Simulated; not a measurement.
# What PBE and B2PLYP cost for As6S

As6S has 7 atoms, and is taken here with a charge of +1 and with spin multiplicity 2. A run at the B2PLYP/def2-SVP level (210 basis functions) needed 50 s, on 4 threads of an Arm Neoverse V1, building on an earlier run. Every run below took under a minute.

Neighbour distances: As–As 2.43 to 2.55 Å, As–S 2.28 Å. Single points, run with an electronic-structure code. Settings: def2-SVP (210 functions); unrestricted; no search from other starts. Each run used 4 threads of an Arm Neoverse V1.

| Method | Energy (hartree) | Wall time | Notes |
| --- | --- | --- | --- |
| PBE-D4 | −13809.44181 | 24 s | started from an earlier run |
| PBE0-D4 | −13809.82078 | 55 s |  |
| B2PLYP | −13809.12500 | 50 s | 59 frozen orbitals; started from an earlier run |

No ratio to PBE-D4 is drawn for PBE0-D4 or B2PLYP, because of different settings or a start from an earlier run.

The B2PLYP run was launched with `dft run in.yaml --threads 4 --pin off --events-out ev --progress --plain --max-ram 4787MiB`.

Each time is the wall time of a single run on a shared host, where other jobs can slow it. The times of the program are those of a development build of December 2026. Results belong to these settings; their convergence is not shown here.
